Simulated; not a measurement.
C3H2O: results and run times by method

C3H2O has 6 atoms, and is taken here with a charge of +1 and with spin multiplicity 2. A run at the MP2/def2-QZVPP level (284 basis functions) took 2.4 min, on 4 threads of an Intel Xeon at 2.5 GHz (Skylake/Cascade Lake). Every run below took under five minutes.

Neighbour distances: C–O 1.23 Å, C–C 1.21 to 1.38 Å, C–H 1.07 to 1.11 Å. Single points, computed with an electronic-structure code. Settings: unrestricted. Each one ran with 4 threads of an Intel Xeon at 2.5 GHz (Skylake/Cascade Lake).

Method     Basis                       Energy (hartree)  Correlation energy (hartree)  Wall time  Notes
LDA        def2-TZVPP                  −188.72767        –                             6.9 s
PBE-D4     def2-TZVPP                  −190.12242        –                             6.1 s
r²SCAN-D4  def2-TZVPP                  −190.23904        –                             7.7 s
B3LYP-D4   def2-TZVPP                  −190.34905        –                             5.9 s
PBE0-D4    def2-SVP (66 functions)     −189.90210        –                             2.3 s
ωB97M-V    def2-TZVPP                  −190.27421        –                             12 s
B2PLYP     def2-TZVPP                  −190.19340        –                             9.2 s      4 frozen orbitals
MP2        def2-QZVPP (284 functions)  −189.93560        −0.64295                      2.4 min    4 frozen orbitals
CCSD(T)    def2-TZVPP                  −189.95230        −0.66760                      93 s       4 frozen orbitals

No ratio to PBE-D4/def2-TZVPP is drawn for the higher levels, because of different settings or searches for a lower state. ⟨S²⟩ of the unrestricted determinant reaches 0.95, against 0.75 for a pure spin state.

The MP2/def2-QZVPP run was launched with:
    dft run input.yaml --threads 4 --pin off --max-ram 10240MiB --backend cpu --events-out ev --progress --plain --runs-dir out

Each time is the wall time of a single run on a shared host, where other jobs can slow it. The program was a development build of December 2026, and later builds may differ in speed. Unless noted, its times include a search for a lower state from other starts. Results belong to these settings; their convergence is not shown here.
